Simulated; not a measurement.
# What PBE and CCSD(T) cost for C2H5BOSe

C2H5BOSe (SMILES C[Se]B1CO1) has 10 atoms, and is taken here as neutral and with spin multiplicity 1. A run at the CCSD(T)/def2-TZVPP level (242 basis functions) finished in 4.1 min, on 4 threads of an Arm Neoverse V1.

Neighbour distances include: C–Se 1.96 Å, B–Se 1.90 Å, C–O 1.49 Å, B–O 1.34 Å. Single points, run with an electronic-structure code. Each run used 4 threads of an Arm Neoverse V1.

| Method | Basis | Energy (hartree) | Correlation energy (hartree) | HOMO–LUMO gap (eV) | Dipole (D) | Wall time | Notes |
| --- | --- | --- | --- | --- | --- | --- | --- |
| PBE-D4 | def2-TZVPP (242 functions) | −2580.35660 | – | 5.07 | 2.63 | 2.8 s | also forces |
| r²SCAN-D4 | def2-TZVPP (242 functions) | −2580.82474 | – | 5.65 | 2.78 | 5.5 s | also forces |
| B3LYP-D4 | def2-TZVPP (242 functions) | −2580.98990 | – | 6.63 | 2.80 | 5.5 s | also forces |
| PBE0-D4 | def2-TZVPP (242 functions) | −2580.44574 | – | 7.13 | – | 3.6 s |  |
| ωB97X-V | def2-TZVPP (242 functions) | −2580.66009 | – | 11.41 | – | 9.0 s |  |
| B2PLYP | def2-TZVPP (242 functions) | −2580.40898 | – | – | – | 7.0 s | 13 frozen orbitals |
| MP2 | def2-QZVPP (467 functions) | −2579.46617 | −1.29292 | – | – | 29 s | 13 frozen orbitals |
| CCSD(T) | def2-TZVPP (242 functions) | −2579.12993 | −1.01200 | – | – | 4.1 min | 13 frozen orbitals |

At the same numerical settings on the same kind of machine, r²SCAN-D4/def2-TZVPP took about 2.0 times as long as PBE-D4/def2-TZVPP, and B3LYP-D4/def2-TZVPP about 2.0 times. No ratio to PBE-D4/def2-TZVPP is drawn for the other higher levels, since the runs differ in settings.

The CCSD(T)/def2-TZVPP run was launched with `dft run in.yaml --threads 4 --pin off --events-out ev --progress --plain --max-ram 10444MiB`.

Each time is the wall time of a single run on a host shared with other jobs, which makes it rough. The program was a development build of December 2026, and later builds may differ in speed. Unless noted, its times include a search for a lower state from other starts. Results belong to these settings; their convergence is not shown here.
